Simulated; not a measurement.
CH5OSn at 2 levels of theory: results, times and hardware

CH5OSn has 8 atoms, and is taken here with a charge of +1 and with spin multiplicity 1. A run at the r²SCAN-D4/def2-SVP level (79 basis functions) finished in 3.3 s, on 1 thread of an Arm Neoverse N1.

Neighbour distances: Sn–O 1.94 Å, O–H 0.96 Å, C–H 1.09 to 1.10 Å. No bond of normal length joins CH4 and SnHO, which come within 2.95 Å. Single points, computed with an electronic-structure code. Hardware for each run: 1 thread of an Arm Neoverse N1.

Method     Basis                    Energy (hartree)  Wall time  Notes
r²SCAN-D4  def2-SVP (79 functions)  −330.30677        3.3 s      no search from other starts; core potential
HF         STO-3G (42 functions)    −6077.24385       0.77 s

No cost ratio is given, since the runs differ in settings.

The r²SCAN-D4/def2-SVP run was launched with:
    dft run input.yaml --threads 1 --pin off --max-ram 2610MiB --events-out events.jsonl --progress --plain --runs-dir runs

Each time is the wall time of a single run on a host shared with other jobs, which makes it rough. The program was a development build of December 2026, and later builds may differ in speed. Unless noted, its times include a search for a lower state from other starts. The results hold for the settings shown, and need not be converged.
